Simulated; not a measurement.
How long does r²SCAN take for AlSiH3OBrF?

AlSiH3OBrF (SMILES F[SiH](Br)[O][AlH2]) has 8 atoms, and is taken here as neutral and with spin multiplicity 1. A run at the r²SCAN-D4/def2-SVP level (111 basis functions) finished in 1.2 s, on 2 threads of an Intel Xeon 6975P-C (Granite Rapids). Every run below took under ten seconds.

Neighbour distances include: Si–Br 2.18 Å, Si–F 1.59 Å, Si–O 1.62 Å, Al–O 1.68 Å. Single points, computed with an electronic-structure code. Hardware for each run: 2 threads of an Intel Xeon 6975P-C (Granite Rapids).

Method     Basis                     Energy (hartree)  HOMO–LUMO gap (eV)  Wall time  Notes
r²SCAN-D4  def2-SVP (111 functions)  −3282.38959       5.91                1.2 s      no search from other starts
HF         STO-3G (49 functions)     −3243.04952       –                   0.18 s

No cost ratio is given, since the runs differ in settings.

The r²SCAN-D4/def2-SVP run was launched with:
    dft run input.yaml --threads 2 --pin off --max-ram 4350MiB --events-out events.jsonl --progress --plain --runs-dir runs

Each time is the wall time of a single run on a host shared with other jobs, which makes it rough. The program was a development build of December 2026, and later builds may differ in speed. Unless noted, its times include a search for a lower state from other starts. Results belong to these settings; their convergence is not shown here.
